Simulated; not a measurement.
The cost of calculations on C3H7NOSi

C3H7NOSi has 13 atoms, and is taken here as neutral and with spin multiplicity 1. A run at the CCSD(T)/def2-TZVPP level (295 basis functions) needed 25 min, on 4 threads of an Arm Neoverse N1.

Neighbour distances include: Si–C 1.86 to 1.90 Å, C–O 1.35 to 1.48 Å, C–N 1.28 to 1.46 Å, C–C 1.85 Å. Single points, computed with an electronic-structure code. Each one ran with 4 threads of an Arm Neoverse N1.

Method     Basis                       Energy (hartree)  Correlation energy (hartree)  HOMO–LUMO gap (eV)  Dipole (D)  Wall time  Notes
PBE-D4     def2-TZVPP (295 functions)  −537.61769        –                             5.67                0.86        5.5 s      also forces
r²SCAN-D4  def2-TZVPP (295 functions)  −537.89402        –                             6.14                0.85        11 s       also forces
PBE0-D4    def2-TZVPP (295 functions)  −537.65634        –                             8.02                –           6.5 s
ωB97M-V    def2-TZVPP (295 functions)  −537.93945        –                             12.25               0.75        25 s       also forces
ωB97X-V    def2-TZVPP (295 functions)  −537.93699        –                             12.62               –           17 s
B2PLYP     def2-TZVPP (295 functions)  −537.73573        –                             –                   –           13 s       10 frozen orbitals
MP2        def2-QZVPP (565 functions)  −537.12161        −1.12498                      –                   –           58 s       10 frozen orbitals
CCSD(T)    def2-TZVPP (295 functions)  −537.11689        −1.14040                      –                   –           25 min     10 frozen orbitals

At the same numerical settings on the same kind of machine, r²SCAN-D4/def2-TZVPP took about 1.9 times as long as PBE-D4/def2-TZVPP, and ωB97M-V/def2-TZVPP about 4.5 times. No ratio to PBE-D4/def2-TZVPP is drawn for the other higher levels, since the runs differ in settings.

The CCSD(T)/def2-TZVPP run was launched with:
    dft run in.yaml --threads 4 --pin off --events-out ev --progress --plain --max-ram 10444MiB

Times are wall-clock times, each measured once on a host shared with other jobs, which makes it rough. The program was a development build of December 2026, and later builds may differ in speed. Unless noted, its times include a search for a lower state from other starts. Results belong to these settings; their convergence is not shown here.
